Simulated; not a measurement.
# CHBrISi at 4 levels of theory: results, times and hardware

CHBrISi (SMILES BrC=[Si]I) has 5 atoms, and is taken here as neutral and with spin multiplicity 2. A run at the CCSD(T)/def2-SVP level (95 basis functions) finished in 40 s, on 2 threads of an Intel Xeon at 2.7 GHz. Every run below took under a minute.

Neighbour distances: Si–I 2.50 Å, C–Br 1.86 Å, Si–C 1.87 Å, C–H 1.10 Å. Single points, computed with an electronic-structure code. Settings: unrestricted; core potential. Each one ran with 2 threads of an Intel Xeon at 2.7 GHz.
- PBE0 (def2-TZVPD, 205 functions; also forces): 19 s; energy −3199.59303 hartree, dipole 1.37 D
- MP2 (def2-TZVPP, 185 functions; 19 frozen orbitals): 35 s; energy −3197.45184 hartree, correlation energy −1.00229 hartree
- CCSD(T) (def2-SVP, 95 functions; 19 frozen orbitals): 40 s; energy −3196.56446 hartree, correlation energy −0.58768 hartree

No ratio to PBE0/def2-TZVPD is drawn for MP2/def2-TZVPP or CCSD(T)/def2-SVP, since the runs differ in settings.

Another geometry was used too. Neighbour distances: Si–I 2.49 Å, C–Br 1.91 Å, Si–C 1.83 Å, C–H 1.08 Å. Single point, run with an electronic-structure code. Settings: def2-SVP (95 functions); unrestricted; no search from other starts; core potential. r²SCAN-D4 took 4.5 s on 2 threads of an Intel Xeon at 2.7 GHz. Result: energy −3199.63398 hartree.

The CCSD(T)/def2-SVP run was launched with `dft run input.yaml --threads 2 --pin off --max-ram 4350MiB --events-out events.jsonl --progress --plain --runs-dir runs`.

Each time is the wall time of a single run on a shared host, where other jobs can slow it. The program was a development build of December 2026, and later builds may differ in speed. Unless noted, its times include a search for a lower state from other starts. Results belong to these settings; their convergence is not shown here.
